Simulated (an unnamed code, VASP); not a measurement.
# What HSE06 cost for Ga10Bi10

The system is a slab of composition Ga10Bi10. A run at the HSE06 level (20 atoms, 4×3×1 k mesh) took 59 s in the unnamed code, on one NVIDIA GB300 GPU and 8 threads of an Arm Neoverse V2.

Cell: 20 atoms, edges of 4.481, 6.338 and 33.167 Å, angles of 90°. Single point with forces, populations and analysis of states, run with the unnamed code. Settings: plane waves to 420 eV with PAW; a 4×3×1 k mesh; no spin polarisation. HSE06 took 59 s on one NVIDIA GB300 GPU and 8 threads of an Arm Neoverse V2. Result: gap 0.04 eV, largest force 0.100 eV/Å.

The cell is the same as above. Single point with forces and stress, run with VASP 6.6.1. Settings: plane waves to 400 eV with PAW (Bi_d, Ga_d); a 6×4×1 k mesh; no spin polarisation; PBEsol. Result: no gap, largest force 0.031 eV/Å.

The HSE06 run was launched with `dft run in.yaml --threads 8 --pin off --max-ram 118750MiB --runs-dir r --events-out ev --progress --plain --backend cuda --devices 0,`.

Times are wall-clock times, each measured once on a shared host, where other jobs can slow it. Other jobs may have used the GPU too. The times of the unnamed code are those of a development build of December 2026. Gaps lie between the cell's highest filled and lowest empty level on the k mesh. Results belong to these settings; their convergence is not shown here.
